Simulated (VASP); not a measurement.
# The cost of calculations on HoRh

The system is a crystal of composition HoRh. A run at the r²SCAN level (2 atoms, 11×11×11 k mesh) took 34 min in VASP, with 1 MPI rank on an AMD EPYC 7R13 (Zen 3).

Cell: 2 atoms, space group Pm-3m, edges of 3.388 Å, angles of 90°, 19.44 Å³ per atom. Single points with populations, run with VASP 6.6.1. Settings: spin-polarised.

| Method | Basis | k mesh | Gap (eV) | Pressure (GPa) | Net moment (μB) | Wall time | Hardware | Notes |
| --- | --- | --- | --- | --- | --- | --- | --- | --- |
| PBE | PAW (Ho, Rh_pv), 600 eV | 8×8×8 | none | 2.8 | 3.67 | 4.0 min | 1 MPI rank, Intel Xeon Platinum 8375C (Ice Lake) |  |
| PBEsol | PAW (Ho, Rh_pv), 600 eV | 11×11×11 | none | −3.4 | 3.76 | 2.8 min | 1 MPI rank, Intel Xeon 6975P-C (Granite Rapids) | also fields on a grid |
| r²SCAN | PAW (Ho, Rh_pv), 800 eV | 11×11×11 | none | 0.7 | 3.75 | 34 min | 1 MPI rank, AMD EPYC 7R13 (Zen 3) |  |

No ratio to PBE is drawn for r²SCAN, since the runs differ in hardware and settings. The time of r²SCAN includes a first step with PBE, which took 15 min. A busy host probably lengthened the run of r²SCAN.

The starting cell is the same as above. Relaxation of cell and atoms, computed with VASP 6.6.1. Further output: populations. Settings: plane waves to 600 eV with PAW (Ho, Rh_pv); an 8×8×8 k mesh; spin-polarised. r²SCAN-D4 took 20 min with 1 MPI rank on an Intel Xeon Platinum 8488C (Sapphire Rapids). Result: relaxed volume 19.36 Å³/atom, no gap, net moment 3.76 μB.

Each step of the r²SCAN run was launched with `mpirun -np 1 vasp_std > vasp.out`.

Each time is the wall time of a single run on a shared host, where other jobs can slow it. Some runs may not have reached the lowest state. The results hold for the settings shown, and need not be converged.
